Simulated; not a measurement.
# Timings for C2H4Si: HF and r²SCAN

C2H4Si has 7 atoms, and is taken here with a charge of −1 and with spin multiplicity 2. A run at the r²SCAN-D4/def2-SVPD level (96 basis functions) needed 7.5 s, on 2 threads of an AMD EPYC (Zen 3). Every run below took under ten seconds.

Neighbour distances: Si–C 1.88 to 2.00 Å, C–C 1.32 Å, Si–H 1.49 to 1.64 Å, C–H 1.09 Å. Single points, computed with an electronic-structure code. Settings: unrestricted. Each run used 2 threads of an AMD EPYC (Zen 3).

| Method | Basis | Energy (hartree) | Wall time | Notes |
| --- | --- | --- | --- | --- |
| r²SCAN-D4 | def2-SVPD (96 functions) | −367.76265 | 7.5 s | no search from other starts |
| HF | STO-3G (23 functions) | −362.34815 | 1.1 s |  |

No ratio is drawn from the two times, since the runs differ in settings.

The r²SCAN-D4/def2-SVPD run was launched with `dft run input.yaml --threads 2 --pin off --max-ram 4350MiB --events-out events.jsonl --progress --plain --runs-dir runs`.

Each time is the wall time of a single run on a shared host, where other jobs can slow it. The times of the program are those of a development build of December 2026. Unless noted, its times include a search for a lower state from other starts. Results belong to these settings; their convergence is not shown here.
